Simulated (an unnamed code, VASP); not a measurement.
# CrRh2Ga at 2 levels of theory: results, times and hardware

The system is a crystal of composition CrRh2Ga. A relaxation of cell and atoms at the r²SCAN level (4 atoms, 14×14×14 k mesh) finished in 5.4 min in the unnamed code, on 1 thread of an Arm Neoverse V2.

Starting cell: 4 atoms, space group Fm-3m, edges of 4.282 Å, angles of 60°, 13.88 Å³ per atom. Relaxation of cell and atoms, run with the unnamed code. Further output: populations. Settings: plane waves to 500 eV with PAW; a 14×14×14 k mesh; spin-polarised. r²SCAN took 5.4 min on 1 thread of an Arm Neoverse V2. Result: relaxed volume 13.58 Å³/atom, no gap, net moment 3.10 μB.

The cell is the same as at the start above. Single point with populations, run with VASP 6.6.1. Settings: plane waves to 500 eV with PAW (Cr_pv, Ga_d, Rh_pv); a 14×14×14 k mesh; spin-polarised; PBE with 1 MPI rank on an Intel Xeon Platinum 8488C (Sapphire Rapids). Result: no gap, pressure 0.3 GPa, net moment 3.02 μB.

The r²SCAN run was launched with `dft run input.yaml --threads 1 --pin off --max-ram 2560MiB --backend cpu --events-out ev --progress --plain --runs-dir out`.

Each time is the wall time of a single run on a shared host, where other jobs can slow it. The times of the unnamed code are those of a development build of December 2026. With spin, its times can include a search for a lower state. Some runs may not have reached the lowest state. The results hold for the settings shown, and need not be converged.
